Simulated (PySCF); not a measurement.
PrN2H6 at 4 levels of theory: results, times and hardware

PrN2H6 has 9 atoms, and is taken here with a charge of +3 and with spin multiplicity 1. A run at the PBE0 level (91 basis functions) needed 4.4 s in PySCF, on 2 threads of an Arm Neoverse V1, building on an earlier run. Every run below took under ten seconds.

Neighbour distances: Pr–N 2.48 Å, N–H 1.05 Å. Single points with forces, computed with PySCF 2.14.0. Settings: Pr lcecp-1-SVP with ECP48, N def2-SVP, H def2-SVP (91 functions); density fitting; 2 f electrons in the core, outside the multiplicity; started from an earlier run. Hardware for each run: 2 threads of an Arm Neoverse V1.

Method  Energy (hartree)  HOMO–LUMO gap (eV)  Wall time
BLYP    −144.69947        4.97                4.8 s
revPBE  −144.78560        5.13                4.8 s
PBE0    −144.64247        7.50                4.4 s
TPSSh   −144.78536        6.32                6.8 s

No ratio to BLYP is drawn for PBE0 or TPSSh, because of a start from an earlier run.

The PBE0 run was launched with:
    OMP_NUM_THREADS=2 python run.py

Times are wall-clock times, each measured once on a shared host, where other jobs can slow it. Results belong to these settings; their convergence is not shown here.
